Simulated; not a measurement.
# What PBE and CCSD(T) cost for TaHO

TaHO has 3 atoms, and is taken here as neutral and with spin multiplicity 3, which need not be its ground state. A run at the CCSD(T)/def2-QZVPP level (168 basis functions) needed 19 s, on one NVIDIA H100 GPU and 2 threads of an AMD EPYC 7R13 (Zen 3).

Neighbour distances: Ta–O 1.80 Å, O–H 0.95 Å. Single points, run with an electronic-structure code. Settings: unrestricted; core potential.

| Method | Basis | Energy (hartree) | Correlation energy (hartree) | Wall time | Hardware | Notes |
| --- | --- | --- | --- | --- | --- | --- |
| BLYP | def2-SVP (51 functions) | −132.66102 | – | 15 s | 1 thread, Arm Neoverse V1 |  |
| PBE | def2-SVP (51 functions) | −132.63205 | – | 19 s | 1 thread, Arm Neoverse V1 |  |
| r²SCAN | def2-SVP (51 functions) | −132.66692 | – | 28 s | 1 thread, Arm Neoverse V1 |  |
| HF | def2-SVP (51 functions) | −131.72640 | – | 1.5 s | 1 thread, Arm Neoverse V1 |  |
| B3LYP | def2-SVP (51 functions) | −132.70610 | – | 4.6 s | 1 thread, Arm Neoverse V1 |  |
| PBE0 | def2-SVP (51 functions) | −132.58785 | – | 4.5 s | 1 thread, Arm Neoverse V1 |  |
| ωB97M-V | def2-SVP (51 functions) | −132.57460 | – | 32 s | 1 thread, Arm Neoverse V1 |  |
| PBE-QIDH | def2-SVP (51 functions) | −132.36913 | – | 7.5 s | 1 thread, Arm Neoverse V1 | 5 frozen orbitals |
| RPA@PBE | def2-SVP (51 functions) | −132.13589 | −0.44882 | 18 s | 1 thread, Arm Neoverse V1 | 5 frozen orbitals |
| CCSD(T) | def2-SVP (51 functions) | −132.01311 | −0.28671 | 9.0 s | 1 thread, Arm Neoverse V1 | 5 frozen orbitals |
| CCSD(T) | def2-QZVPP (168 functions) | −132.22976 | −0.38651 | 19 s | 1 × NVIDIA H100 + 2 threads, AMD EPYC 7R13 (Zen 3) | 5 frozen orbitals |
| CCSDT(Q) | def2-SVP (51 functions) | −132.01558 | −0.28917 | 95 s | 1 thread, Arm Neoverse V1 | 5 frozen orbitals |

No ratio to PBE/def2-SVP is drawn for the higher levels, because of different hardware or settings or searches for a lower state. ⟨S²⟩ of the unrestricted determinant reaches 2.61, against 2.00 for a pure spin state. CCSDT(Q)/def2-SVP lies 2.47 millihartree below CCSD(T)/def2-SVP. The T1 diagnostic reaches 0.069, so coupled cluster is less dependable here than usual.

The CCSD(T)/def2-QZVPP run was launched with `dft run in.yaml --threads 2 --pin off --events-out ev --progress --plain --max-ram 24576MiB --backend cuda --devices 0, --max-vram 18GiB`.

Each time is the wall time of a single run on a host shared with other jobs, which makes it rough. Other jobs may have used the GPU too. The times of the program are those of a development build of December 2026. Unless noted, its times include a search for a lower state from other starts. Results belong to these settings; their convergence is not shown here.
